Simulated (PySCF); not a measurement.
# The cost of calculations on C4H9NO

C4H9NO (SMILES CCCNC=O) has 15 atoms, and is taken here as neutral and with spin multiplicity 1. An NMR calculation at the PBE0/pcSseg-1 level (147 basis functions) finished in 12 s in PySCF, on 1 thread of an Arm Neoverse V2. Every run below took under a minute.

Neighbour distances include: C–O 1.21 Å, C–N 1.34 to 1.45 Å, C–C 1.52 to 1.53 Å, N–H 1.01 Å. NMR calculations with field gradients, computed with PySCF 2.14.0 (with in-house routines). Settings: density fitting. Each run used 1 thread of an Arm Neoverse V2.
- PBE (aug-pcSseg-1, 237 functions): 37 s; mean C shielding 121.9 ppm, mean H shielding 28.55 ppm, HOMO–LUMO gap 5.02 eV
- PBE0 (pcSseg-1, 147 functions): 12 s; mean C shielding 126.6 ppm, mean H shielding 28.88 ppm, HOMO–LUMO gap 8.24 eV

No cost ratio is given, since the runs differ in settings.

Times are wall-clock times, each measured once on a host shared with other jobs, which makes it rough. Results belong to these settings; their convergence is not shown here.
